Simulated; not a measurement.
Timings for In2P2: PBE, PBE0 and more

In2P2 has 4 atoms, and is taken here as neutral and with spin multiplicity 3, which need not be its ground state. A run at the PBE0-D4/def2-TZVP level (174 basis functions) needed 2.1 s, on 4 threads of an AMD EPYC 9R45 (Zen 5), building on an earlier run. Every run below took under ten seconds.

Neighbour distances: In–P 2.83 Å, P–P 2.09 Å. Single points, computed with an electronic-structure code. Settings: unrestricted; no search from other starts. Hardware for each run: 4 threads of an AMD EPYC 9R45 (Zen 5).

Method     Basis                      Energy (hartree)  Wall time  Notes
PBE-D4     def2-TZVP (174 functions)  −1062.76316       1.0 s      core potential; started from an earlier run
revPBE-D4  def2-TZVP (174 functions)  −1063.05155       1.1 s      core potential; started from an earlier run
r²SCAN-D4  def2-TZVP (174 functions)  −1063.14269       2.5 s      core potential; started from an earlier run
HF         STO-3G (72 functions)      −12039.48731      0.65 s
LC-ωPBE    def2-TZVP (174 functions)  −1062.84561       1.9 s      core potential; started from an earlier run
PBE0-D4    def2-TZVP (174 functions)  −1062.80131       2.1 s      core potential; started from an earlier run

No ratio to PBE-D4/def2-TZVP is drawn for r²SCAN-D4/def2-TZVP, LC-ωPBE/def2-TZVP or PBE0-D4/def2-TZVP, because of a start from an earlier run. ⟨S²⟩ of the unrestricted determinant reaches 2.28, against 2.00 for a pure spin state.

The PBE0-D4/def2-TZVP run was launched with:
    dft run in.yaml --threads 4 --pin off --events-out ev --progress --plain --max-ram 4787MiB

Times are wall-clock times, each measured once on a shared host, where other jobs can slow it. The times of the program are those of a development build of December 2026. Results belong to these settings; their convergence is not shown here.
